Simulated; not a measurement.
# GeSi2H4F: results and run times by method

GeSi2H4F (SMILES F[Si]([SiH3])=[GeH+]) has 8 atoms, and is taken here with a charge of +1 and with spin multiplicity 1. A run at the CCSD(T)/def2-SVP level (102 basis functions) needed 4.2 s, on 2 threads of an Intel Xeon 6975P-C (Granite Rapids). Every run below took under ten seconds.

Neighbour distances include: Ge–Si 2.41 Å, Si–Si 2.39 Å, Si–F 1.61 Å, Ge–H 1.77 Å. Single points, computed with an electronic-structure code. Hardware for each run: 2 threads of an Intel Xeon 6975P-C (Granite Rapids).
- MP2 (def2-TZVPP, 219 functions; 20 frozen orbitals): 3.6 s; energy −2755.50921 hartree, correlation energy −0.69411 hartree
- CCSD(T) (def2-SVP, 102 functions; 20 frozen orbitals): 4.2 s; energy −2754.83477 hartree, correlation energy −0.62900 hartree

No ratio is drawn from the two times, since the runs differ in settings.

Another geometry was used too. Neighbour distances include: Ge–Si 2.50 Å, Si–Si 2.44 Å, Si–F 1.64 Å, Ge–H 1.62 Å. Single point, computed with an electronic-structure code. Settings: def2-SVP (102 functions); no search from other starts. r²SCAN-D4 took 0.94 s on 2 threads of an Intel Xeon 6975P-C (Granite Rapids). Result: energy −2757.31254 hartree, HOMO–LUMO gap 2.76 eV.

The CCSD(T)/def2-SVP run was launched with `dft run input.yaml --threads 2 --pin off --max-ram 4350MiB --events-out events.jsonl --progress --plain --runs-dir runs`.

Times are wall-clock times, each measured once on a host shared with other jobs, which makes it rough. The times of the program are those of a development build of December 2026. Unless noted, its times include a search for a lower state from other starts. The results hold for the settings shown, and need not be converged.
